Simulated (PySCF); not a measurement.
# How long does PBE0 take for C6H12P2?

C6H12P2 (SMILES C=P1(P)CC=C(C)C1) has 20 atoms, and is taken here as neutral and with spin multiplicity 1. An NMR calculation at the PBE0/pcSseg-1 level (210 basis functions) needed 38 s in PySCF, on 1 thread of an Arm Neoverse V1.

Neighbour distances include: P–P 2.22 Å, C–P 1.67 to 1.89 Å, C–C 1.34 to 1.51 Å, P–H 1.43 Å. TDDFT calculation with polarisability, computed with PySCF 2.14.0 (with in-house routines). Settings: def2-SVPD (264 functions); density fitting; continuum solvent, acetonitrile. CAM-B3LYP (6 singlets) took 70 s on 1 thread of an Arm Neoverse V1. Result: lowest singlet excitation 4.40 eV, HOMO–LUMO gap 7.50 eV.

The geometry is the same as above. NMR calculation, run with PySCF 2.14.0 (with in-house routines). Settings: pcSseg-1 (210 functions); density fitting; continuum solvent, benzene. PBE0 took 38 s on 1 thread of an Arm Neoverse V1. Result: mean C shielding 118.6 ppm, mean H shielding 28.92 ppm, HOMO–LUMO gap 5.04 eV.

Times are wall-clock times, each measured once on a host shared with other jobs, which makes it rough. Results belong to these settings; their convergence is not shown here.
